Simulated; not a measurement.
# ZnGeO3 at 3 levels of theory: results, times and hardware

The system is a crystal of composition ZnGeO3. A relaxation of cell and atoms at the r²SCAN level (10 atoms, 6×6×6 k mesh) took 22 s, on 8 threads of an Arm Neoverse V1. Every run below took under a minute.

Starting cell: 10 atoms, space group R-3c, edges of 5.310 Å, angles of 57.3°, 9.93 Å³ per atom. Relaxations of cell and atoms, run with an electronic-structure code. Settings: no spin polarisation.

| Method | Basis | k mesh | Relaxed volume (Å³/atom) | Gap (eV) | Wall time | Hardware | Notes |
| --- | --- | --- | --- | --- | --- | --- | --- |
| PBE | PAW (an earlier set), 420 eV | 9×9×9 | 9.88 | 1.45 | 15 s | 8 threads, Intel Xeon 6975P-C (Granite Rapids) | also fields on a grid |
| PBEsol | PAW (an earlier set), 420 eV | 9×9×9 | 9.51 | 1.78 | 19 s | 8 threads, Intel Xeon 6975P-C (Granite Rapids) | also fields on a grid |
| r²SCAN | PAW (an earlier set), 600 eV | 6×6×6 | 9.44 | 2.58 | 22 s | 8 threads, Arm Neoverse V1 |  |

No ratio to PBE is drawn for r²SCAN, since the runs differ in hardware and settings.

The r²SCAN run was launched with `dft run input.yaml --threads 8 --pin off --max-ram 22528MiB --backend cpu --events-out ev --progress --plain --runs-dir out`.

Times are wall-clock times, each measured once on a shared host, where other jobs can slow it. The times of the program are those of a development build of December 2026. Gaps are read on the k mesh, which can miss the band edges. The results hold for the settings shown, and need not be converged.
